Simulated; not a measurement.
# How long does PBE0 take for CH3CuN2?

CH3CuN2 has 7 atoms, and is taken here as neutral and with spin multiplicity 3, which need not be its ground state. A run at the PBE0-D4/def2-TZVP level (156 basis functions) finished in 4.8 s, on 4 threads of an Arm Neoverse V2. Every run below took under ten seconds.

Neighbour distances: Cu–N 1.94 Å, Cu–C 1.82 Å, C–N 1.17 Å, N–H 1.02 Å. Single points, computed with an electronic-structure code. Settings: def2-TZVP (156 functions); unrestricted; no search from other starts. Hardware for each run: 4 threads of an Arm Neoverse V2.

| Method | Energy (hartree) | Wall time | Notes |
| --- | --- | --- | --- |
| PBE-D4 | −1789.44851 | 2.6 s | started from an earlier run |
| r²SCAN-D4 | −1789.76980 | 6.5 s | started from an earlier run |
| PBE0-D4 | −1789.44379 | 4.8 s |  |

No ratio to PBE-D4 is drawn for r²SCAN-D4 or PBE0-D4, because of different settings or a start from an earlier run.

The PBE0-D4 run was launched with `dft run in.yaml --threads 4 --pin off --events-out ev --progress --plain --max-ram 3916MiB`.

Each time is the wall time of a single run on a host shared with other jobs, which makes it rough. The program was a development build of December 2026, and later builds may differ in speed. The results hold for the settings shown, and need not be converged.
